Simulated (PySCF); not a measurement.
# Timings for C7H16O2: CAM-B3LYP and WP04

C7H16O2 (SMILES CCCOCC(C)OC) has 25 atoms, and is taken here as neutral and with spin multiplicity 1. An NMR calculation at the WP04/pcSseg-1 level (233 basis functions) took 46 s in PySCF, on 1 thread of an Arm Neoverse V1. Every run below took under a minute.

Neighbour distances: C–O 1.41 Å, C–C 1.52 to 1.54 Å, C–H 1.09 to 1.10 Å. NMR calculations, computed with PySCF 2.14.0 (with in-house routines). Settings: density fitting. Hardware for each run: 1 thread of an Arm Neoverse V1.
- CAM-B3LYP (6-31G*, 158 functions): 33 s; mean C shielding 146.4 ppm, mean H shielding 29.97 ppm, HOMO–LUMO gap 11.90 eV
- WP04 (pcSseg-1, 233 functions; continuum solvent, tetrahydrofuran): 46 s; mean C shielding 121.6 ppm, mean H shielding 29.60 ppm, HOMO–LUMO gap 8.38 eV

No cost ratio is given, since the runs differ in settings.

Times are wall-clock times, each measured once on a shared host, where other jobs can slow it. The results hold for the settings shown, and need not be converged.
